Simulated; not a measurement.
What HF and r²SCAN cost for BGeNH6O

BGeNH6O (SMILES B[O][GeH2][NH2]) has 10 atoms, and is taken here as neutral and with spin multiplicity 1. A run at the r²SCAN-D4/def2-SVP level (104 basis functions) took 3.9 s, on 2 threads of an Intel Xeon at 2.5 GHz (Skylake/Cascade Lake). Every run below took under ten seconds.

Neighbour distances include: Ge–O 1.74 Å, Ge–N 1.80 Å, B–O 1.32 Å, Ge–H 1.50 to 1.52 Å. Single points, run with an electronic-structure code. Each run used 2 threads of an Intel Xeon at 2.5 GHz (Skylake/Cascade Lake).

Method     Basis                     Energy (hartree)  Wall time  Notes
r²SCAN-D4  def2-SVP (104 functions)  −2235.00823       3.9 s      no search from other starts
HF         STO-3G (39 functions)     −2207.28553       1.1 s

No cost ratio is given, since the runs differ in settings.

The r²SCAN-D4/def2-SVP run was launched with:
    dft run input.yaml --threads 2 --pin off --max-ram 4350MiB --events-out events.jsonl --progress --plain --runs-dir runs

Each time is the wall time of a single run on a shared host, where other jobs can slow it. The times of the program are those of a development build of December 2026. Unless noted, its times include a search for a lower state from other starts. The results hold for the settings shown, and need not be converged.
